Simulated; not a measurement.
LiMgH: results and run times by method

LiMgH has 3 atoms, and is taken here as neutral and with spin multiplicity 1. A run at the CCSD(T)/def2-TZVPD level (60 basis functions) needed 4.2 s, on 1 thread of an Arm Neoverse V2. Every run below took under ten seconds.

No bond of normal length joins Mg, Li and H, which come within 3.29 Å. Single point with forces, computed with an electronic-structure code. Settings: def2-TZVPD (60 functions). CCSD(T) took 4.2 s on 1 thread of an Arm Neoverse V2. Result: energy −207.80030 hartree, correlation energy −0.28454 hartree.

The T1 diagnostic reaches 0.051, so coupled cluster is less dependable here than usual.

Another geometry was used too. No bond of normal length joins Mg, H and Li, which come within 2.62 Å. Single point with forces, run with an electronic-structure code. Settings: aug-cc-pVTZ (118 functions). MP2 took 2.4 s on 1 thread of an Arm Neoverse V1. Result: energy −207.64723 hartree, correlation energy −0.08990 hartree.

The CCSD(T)/def2-TZVPD run was launched with:
    dft run input.yaml --threads 1 --pin off --max-ram 2560MiB --backend cpu --events-out ev --progress --plain --runs-dir out

Times are wall-clock times, each measured once on a host shared with other jobs, which makes it rough. The times of the program are those of a development build of December 2026. Unless noted, its times include a search for a lower state from other starts. The results hold for the settings shown, and need not be converged.
